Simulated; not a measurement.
# What r²SCAN and CCSD(T) cost for C4H8OSi

C4H8OSi (SMILES O=CC1CC1[SiH3]) has 14 atoms, and is taken here as neutral and with spin multiplicity 1. A run at the CCSD(T)/def2-SVP level (128 basis functions) took 14 s, on 2 threads of an Intel Xeon 6975P-C (Granite Rapids). Every run below took under a minute.

Neighbour distances include: Si–C 1.88 Å, C–O 1.21 Å, C–C 1.49 to 1.53 Å, Si–H 1.49 Å. Single points, run with an electronic-structure code. Each one ran with 2 threads of an Intel Xeon 6975P-C (Granite Rapids).
- MP2 (def2-TZVPP, 309 functions; 10 frozen orbitals): 11 s; energy −520.99641 hartree, correlation energy −1.01375 hartree
- CCSD(T) (def2-SVP, 128 functions; 10 frozen orbitals): 14 s; energy −520.53306 hartree, correlation energy −0.91245 hartree

No ratio is drawn from the two times, since the runs differ in settings.

Another geometry was used too. Neighbour distances include: Si–C 1.89 Å, C–O 1.20 Å, C–C 1.46 to 1.52 Å, Si–H 1.46 Å. Single point, run with an electronic-structure code. Settings: def2-SVP (128 functions); no search from other starts. r²SCAN-D4 took 1.6 s on 2 threads of an Intel Xeon 6975P-C (Granite Rapids). Result: energy −521.48792 hartree, HOMO–LUMO gap 4.55 eV.

The CCSD(T)/def2-SVP run was launched with `dft run input.yaml --threads 2 --pin off --max-ram 5220MiB --events-out events.jsonl --progress --plain --runs-dir runs`.

Times are wall-clock times, each measured once on a shared host, where other jobs can slow it. The program was a development build of December 2026, and later builds may differ in speed. Unless noted, its times include a search for a lower state from other starts. Results belong to these settings; their convergence is not shown here.
